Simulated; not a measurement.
# C3H4Cu: results and run times by method

C3H4Cu has 8 atoms, and is taken here as neutral and with spin multiplicity 2. A run at the CCSD(T)/def2-SVP level (93 basis functions) finished in 46 s, on 2 threads of an Arm Neoverse V1.

Neighbour distances: Cu–C 1.87 Å, C–C 1.39 to 1.40 Å, C–H 1.09 to 1.10 Å. Single points, computed with an electronic-structure code. Settings: unrestricted. Each one ran with 2 threads of an Arm Neoverse V1.
- PBE0 (def2-TZVPD, 195 functions; also forces): 9.3 s; energy −1756.80956 hartree, dipole 2.42 D
- MP2 (def2-TZVPP, 213 functions; 8 frozen orbitals): 40 s; energy −1756.15058 hartree, correlation energy −1.32494 hartree
- CCSD(T) (def2-SVP, 93 functions; 8 frozen orbitals): 46 s; energy −1755.25775 hartree, correlation energy −0.79129 hartree

No ratio to PBE0/def2-TZVPD is drawn for MP2/def2-TZVPP or CCSD(T)/def2-SVP, since the runs differ in settings. ⟨S²⟩ of the unrestricted determinant reaches 0.97, against 0.75 for a pure spin state.

Another geometry was used too. Neighbour distances: Cu–C 1.91 Å, C–C 1.37 to 1.39 Å, C–H 1.08 to 1.09 Å. Single point, run with an electronic-structure code. Settings: def2-SVP (93 functions); unrestricted; no search from other starts. r²SCAN-D4 took 3.9 s on 2 threads of an Arm Neoverse V1. Result: energy −1756.73908 hartree.

The CCSD(T)/def2-SVP run was launched with `dft run input.yaml --threads 2 --pin off --max-ram 4350MiB --events-out events.jsonl --progress --plain --runs-dir runs`.

Each time is the wall time of a single run on a host shared with other jobs, which makes it rough. The program was a development build of December 2026, and later builds may differ in speed. Unless noted, its times include a search for a lower state from other starts. The results hold for the settings shown, and need not be converged.
